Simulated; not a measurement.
# Timings for C2H4Ga2: r²SCAN, CCSD(T) and more

C2H4Ga2 has 8 atoms, and is taken here as neutral and with spin multiplicity 1. A run at the CCSD(T)/def2-SVP level (112 basis functions) took 8.4 s, on 2 threads of an Intel Xeon 6975P-C (Granite Rapids).

Neighbour distances: Ga–C 2.10 Å, C–C 1.54 Å, C–H 1.11 Å. Single points, run with an electronic-structure code. Each one ran with 2 threads of an Intel Xeon 6975P-C (Granite Rapids).
- PBE0 (def2-TZVPD, 218 functions; also forces): 7.8 s; energy −3927.71251 hartree, HOMO–LUMO gap 3.59 eV
- MP2 (def2-TZVPP, 214 functions; 20 frozen orbitals): 4.5 s; energy −3925.30531 hartree, correlation energy −0.76701 hartree
- CCSD(T) (def2-SVP, 112 functions; 20 frozen orbitals): 8.4 s; energy −3924.67918 hartree, correlation energy −0.72452 hartree

No ratio to PBE0/def2-TZVPD is drawn for MP2/def2-TZVPP or CCSD(T)/def2-SVP, since the runs differ in settings.

Another geometry was used too. Neighbour distances: Ga–C 2.13 Å, C–C 1.58 Å, C–H 1.11 Å. Single point, computed with an electronic-structure code. Settings: def2-SVP (112 functions); no search from other starts. r²SCAN-D4 took 1.6 s on 2 threads of an Intel Xeon 6975P-C (Granite Rapids). Result: energy −3927.66331 hartree, HOMO–LUMO gap 2.40 eV.

The CCSD(T)/def2-SVP run was launched with `dft run input.yaml --threads 2 --pin off --max-ram 4350MiB --events-out events.jsonl --progress --plain --runs-dir runs`.

Times are wall-clock times, each measured once on a shared host, where other jobs can slow it. The program was a development build of December 2026, and later builds may differ in speed. Unless noted, its times include a search for a lower state from other starts. Results belong to these settings; their convergence is not shown here.
